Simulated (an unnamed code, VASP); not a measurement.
Timings for Te: r²SCAN

The system is a crystal of composition Te. A run at the r²SCAN level (2 atoms, 16×16×16 k mesh) finished in 51 min in VASP, with 1 MPI rank on an Intel Xeon Platinum 8259CL (Cascade Lake).

Starting cell: 4 atoms, space group Cmce, edges of 4.324, 4.324 and 9.590 Å, angles of 90°, 90° and 60.6°, 39.07 Å³ per atom. Relaxation of cell and atoms, computed with the unnamed code. Further output: fields on a grid. Settings: plane waves to 420 eV with PAW; a 12×12×6 k mesh; no spin polarisation; PBEsol. Result: relaxed volume 33.64 Å³/atom, no gap.

Another cell: 2 atoms, edges of 6.246, 6.243 and 3.419 Å, angles of 74.2°, 74.1° and 31.8°, 33.66 Å³ per atom. Single point with forces and stress, computed with VASP 6.6.1. Settings: plane waves to 520 eV with PAW (Te); a 16×16×16 k mesh; no spin polarisation. r²SCAN took 51 min with 1 MPI rank on an Intel Xeon Platinum 8259CL (Cascade Lake). Result: no gap, pressure 0.0 GPa, largest force 0.024 eV/Å.

The time of r²SCAN includes a first step with PBE, which took 9.5 min.

Each step of the r²SCAN run was launched with:
    mpirun -np 1 vasp_std > vasp.out

Each time is the wall time of a single run on a host shared with other jobs, which makes it rough. The results hold for the settings shown, and need not be converged.
